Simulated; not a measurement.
# SnSiNH7O: results and run times by method

SnSiNH7O has 11 atoms, and is taken here as neutral and with spin multiplicity 1. A run at the r²SCAN-D4/def2-SVP level (107 basis functions) needed 1.6 s, on 2 threads of an Arm Neoverse V2. Every run below took under ten seconds.

Neighbour distances include: Sn–O 2.05 Å, Si–N 1.75 Å, Sn–H 1.93 Å, Si–H 1.46 to 1.47 Å. No bond of normal length joins SiNH5 and SnH2O, which come within 2.69 Å. Single points, computed with an electronic-structure code. Each one ran with 2 threads of an Arm Neoverse V2.
- r²SCAN-D4 (def2-SVP, 107 functions; no search from other starts; core potential): 1.6 s; energy −637.78021 hartree
- HF (STO-3G, 53 functions): 0.38 s; energy −6380.50448 hartree

No cost ratio is given, since the runs differ in settings.

The r²SCAN-D4/def2-SVP run was launched with `dft run input.yaml --threads 2 --pin off --max-ram 4350MiB --events-out events.jsonl --progress --plain --runs-dir runs`.

Each time is the wall time of a single run on a shared host, where other jobs can slow it. The program was a development build of December 2026, and later builds may differ in speed. Unless noted, its times include a search for a lower state from other starts. The results hold for the settings shown, and need not be converged.
